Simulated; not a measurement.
# What B97M-V and BHLYP cost for C2H6F2O2Si

C2H6F2O2Si has 13 atoms, and is taken here with a charge of +1 and with spin multiplicity 2. A run at the BHLYP-D3(BJ)-ATM/aug-cc-pVDZ level (219 basis functions) finished in 51 s, on 4 threads of an Arm Neoverse V1. Every run below took under a minute.

Neighbour distances: Si–F 1.58 to 1.59 Å, Si–O 1.60 to 1.61 Å, C–O 1.41 Å, C–H 1.09 Å. Single point with forces, run with an electronic-structure code. Settings: aug-cc-pVDZ (219 functions); unrestricted. BHLYP-D3(BJ)-ATM took 51 s on 4 threads of an Arm Neoverse V1. Result: energy −719.09377 hartree.

Another geometry was used too. Neighbour distances: Si–F 1.45 to 1.46 Å, Si–O 1.47 to 1.48 Å, C–O 1.30 Å, C–H 1.00 to 1.01 Å. The geometry need not be a minimum. Single point with forces, computed with an electronic-structure code. Settings: aug-cc-pVDZ (219 functions); unrestricted; scalar-relativistic. B97M-V took 49 s on 4 threads of an Arm Neoverse V1. Result: energy −719.78951 hartree.

The BHLYP-D3(BJ)-ATM run was launched with `dft run in.yaml --threads 4 --pin off --events-out ev --progress --plain --max-ram 11315MiB`.

Times are wall-clock times, each measured once on a shared host, where other jobs can slow it. The program was a development build of December 2026, and later builds may differ in speed. Unless noted, its times include a search for a lower state from other starts. Results belong to these settings; their convergence is not shown here.
